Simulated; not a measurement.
# W4 at 8 levels of theory: results, times and hardware

W4 has 4 atoms, and is taken here with a charge of +1 and with spin multiplicity 4, which need not be its ground state. A run at the RPA@PBE/def2-TZVP level (160 basis functions) took 9.5 s, on 4 threads of an Arm Neoverse V2, building on an earlier run. Every run below took under a minute.

Neighbour distances: W–W 2.37 to 2.67 Å. Single points, computed with an electronic-structure code. Settings: def2-TZVP (160 functions); unrestricted; no search from other starts; core potential; started from an earlier run. Each run used 4 threads of an Arm Neoverse V2.

| Method | Energy (hartree) | Correlation energy (hartree) | Wall time | Notes |
| --- | --- | --- | --- | --- |
| LDA | −267.62073 | – | 2.7 s |  |
| PBE-D4 | −268.20650 | – | 6.0 s |  |
| r²SCAN-D4 | −268.13092 | – | 12 s |  |
| B3LYP-D4 | −268.05776 | – | 7.5 s |  |
| PBE0-D4 | −267.93176 | – | 12 s |  |
| B2PLYP | −267.47298 | – | 12 s | no frozen orbitals |
| MP2 | −266.58036 | −1.49992 | 7.5 s | no frozen orbitals |
| RPA@PBE | −267.05741 | −2.17955 | 9.5 s | no frozen orbitals |

No ratio to PBE-D4 is drawn for the higher levels, because of a start from an earlier run. ⟨S²⟩ of the unrestricted determinant reaches 7.45, against 3.75 for a pure spin state.

The RPA@PBE run was launched with `dft run in.yaml --threads 4 --pin off --events-out ev --progress --plain --max-ram 3916MiB`.

Each time is the wall time of a single run on a host shared with other jobs, which makes it rough. The times of the program are those of a development build of December 2026. The results hold for the settings shown, and need not be converged.
